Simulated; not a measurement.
# CH7FGeSi: results and run times by method

CH7FGeSi (SMILES C[SiH](F)[GeH3]) has 11 atoms, and is taken here as neutral and with spin multiplicity 3, which need not be its ground state. A run at the B3LYP5/pcseg-2 level (235 basis functions) took 15 s, on 4 threads of an Intel Xeon Platinum 8259CL (Cascade Lake). Every run below took under a minute.

Neighbour distances include: Ge–Si 2.38 Å, Si–F 1.61 Å, Si–C 1.86 Å, Ge–H 1.54 Å. Single point with forces, computed with an electronic-structure code. Settings: pcseg-2 (235 functions); unrestricted. B3LYP5 took 15 s on 4 threads of an Intel Xeon Platinum 8259CL (Cascade Lake). Result: energy −2508.44554 hartree, dipole 2.33 D.

Another geometry was used too. Neighbour distances include: Ge–Si 2.33 Å, Si–F 1.62 Å, Si–C 1.89 Å, Ge–H 1.50 Å. Single point, run with an electronic-structure code. Settings: def2-SVP (113 functions); unrestricted; no search from other starts. r²SCAN-D4 took 4.5 s on 2 threads of an Arm Neoverse V1. Result: energy −2507.93200 hartree.

The B3LYP5/pcseg-2 run was launched with `dft run in.yaml --threads 4 --pin off --events-out ev --progress --plain --max-ram 10444MiB`.

Times are wall-clock times, each measured once on a shared host, where other jobs can slow it. The times of the program are those of a development build of December 2026. Unless noted, its times include a search for a lower state from other starts. Results belong to these settings; their convergence is not shown here.
